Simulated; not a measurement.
# C3H5AgN2O: results and run times by method

C3H5AgN2O has 12 atoms, and is taken here as neutral and with spin multiplicity 1. A run at the CCSD(T)/def2-SVP level (140 basis functions) took 46 s, on 4 threads of an Arm Neoverse V2, building on an earlier run. Every run below took under a minute.

Neighbour distances include: Ag–O 1.97 Å, Ag–N 2.08 Å, N–N 1.34 Å, C–N 1.34 to 1.35 Å. Single points, run with an electronic-structure code. Settings: no search from other starts. Hardware for each run: 4 threads of an Arm Neoverse V2.

| Method | Basis | Energy (hartree) | Correlation energy (hartree) | HOMO–LUMO gap (eV) | Dipole (D) | Wall time | Notes |
| --- | --- | --- | --- | --- | --- | --- | --- |
| PBE-D4 | def2-TZVP (256 functions) | −448.83948 | – | 2.59 | 8.09 | 2.9 s | core potential; started from an earlier run; also forces |
| r²SCAN-D4 | def2-TZVP (256 functions) | −449.05243 | – | 2.94 | – | 5.5 s | core potential; started from an earlier run |
| HF | STO-3G (62 functions) | −5442.96556 | – | 9.52 | – | 0.40 s |  |
| PBE0-D4 | def2-TZVP (256 functions) | −448.81642 | – | 4.90 | – | 3.7 s | core potential; started from an earlier run |
| r²SCANh-D4 | def2-TZVP (256 functions) | −449.01443 | – | 3.82 | – | 6.5 s | core potential; started from an earlier run |
| ωB97M-V | def2-TZVP (256 functions) | −448.98420 | – | 9.40 | – | 12 s | core potential; started from an earlier run |
| MP2 | def2-TZVP (256 functions) | −448.09788 | −1.63447 | – | – | 4.0 s | 6 frozen orbitals; core potential; started from an earlier run |
| CCSD(T) | def2-SVP (140 functions) | −447.42625 | −1.34281 | – | – | 46 s | 6 frozen orbitals; core potential; started from an earlier run |

No ratio to PBE-D4/def2-TZVP is drawn for the higher levels, since the runs differ in settings.

The CCSD(T)/def2-SVP run was launched with `dft run in.yaml --threads 4 --pin off --events-out ev --progress --plain --max-ram 4787MiB`.

Times are wall-clock times, each measured once on a shared host, where other jobs can slow it. The times of the program are those of a development build of December 2026. Results belong to these settings; their convergence is not shown here.
